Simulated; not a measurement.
How long does CCSD(T) take for C2H9NOSi?

C2H9NOSi (SMILES CO[SiH2]CN) has 14 atoms, and is taken here as neutral and with spin multiplicity 1. A run at the CCSD(T)/def2-TZVPP level (292 basis functions) needed 6.1 min, on 4 threads of an Arm Neoverse V1. Every run below took under ten minutes.

Neighbour distances include: Si–O 1.64 Å, Si–C 1.88 Å, C–O 1.41 Å, C–N 1.46 Å. Single points, computed with an electronic-structure code. Each one ran with 4 threads of an Arm Neoverse V1.

Method     Basis                       Energy (hartree)  Correlation energy (hartree)  HOMO–LUMO gap (eV)  Dipole (D)  Wall time  Notes
PBE-D4     def2-TZVPP (292 functions)  −500.80799        –                             5.36                1.91        3.3 s      also forces
r²SCAN-D4  def2-TZVPP (292 functions)  −501.07121        –                             6.14                1.93        6.5 s      also forces
B3LYP-D4   def2-TZVPP (292 functions)  −501.26360        –                             7.16                1.94        8.0 s      also forces
PBE0-D4    def2-TZVPP (292 functions)  −500.85634        –                             7.68                –           4.4 s
ωB97X-V    def2-TZVPP (292 functions)  −501.10699        –                             12.06               –           12 s
B2PLYP     def2-TZVPP (292 functions)  −500.92527        –                             –                   –           9.0 s      9 frozen orbitals
MP2        def2-QZVPP (568 functions)  −500.36034        −0.99461                      –                   –           52 s       9 frozen orbitals
CCSD(T)    def2-TZVPP (292 functions)  −500.36006        −1.01410                      –                   –           6.1 min    9 frozen orbitals

With matching settings and hardware, r²SCAN-D4/def2-TZVPP took about 2.0 times as long as PBE-D4/def2-TZVPP, and B3LYP-D4/def2-TZVPP about 2.5 times. No ratio to PBE-D4/def2-TZVPP is drawn for the other higher levels, since the runs differ in settings.

The CCSD(T)/def2-TZVPP run was launched with:
    dft run in.yaml --threads 4 --pin off --events-out ev --progress --plain --max-ram 10444MiB

Each time is the wall time of a single run on a shared host, where other jobs can slow it. The program was a development build of December 2026, and later builds may differ in speed. Unless noted, its times include a search for a lower state from other starts. Results belong to these settings; their convergence is not shown here.
